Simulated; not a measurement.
# The cost of calculations on Si9PH16

Si9PH16 has 26 atoms, and is taken here as neutral and with spin multiplicity 2. A run at the PBE0-D4/def2-SVP level (260 basis functions) took 48 s, on 4 threads of an Arm Neoverse V1. Every run below took under a minute.

Neighbour distances: Si–P 2.30 Å, Si–Si 2.35 to 2.36 Å, P–H 1.42 Å, Si–H 1.49 to 1.50 Å. Single points, run with an electronic-structure code. Settings: def2-SVP (260 functions); unrestricted; no search from other starts. Each run used 4 threads of an Arm Neoverse V1.

| Method | Energy (hartree) | Wall time | Notes |
| --- | --- | --- | --- |
| PBE-D4 | −2954.00619 | 24 s | started from an earlier run |
| revPBE-D4 | −2954.97904 | 20 s | started from an earlier run |
| PBE0-D4 | −2954.30402 | 48 s |  |

No ratio to PBE-D4 is drawn for PBE0-D4, since the runs differ in settings.

The PBE0-D4 run was launched with `dft run in.yaml --threads 4 --pin off --events-out ev --progress --plain --max-ram 6963MiB`.

Each time is the wall time of a single run on a host shared with other jobs, which makes it rough. The times of the program are those of a development build of December 2026. Results belong to these settings; their convergence is not shown here.
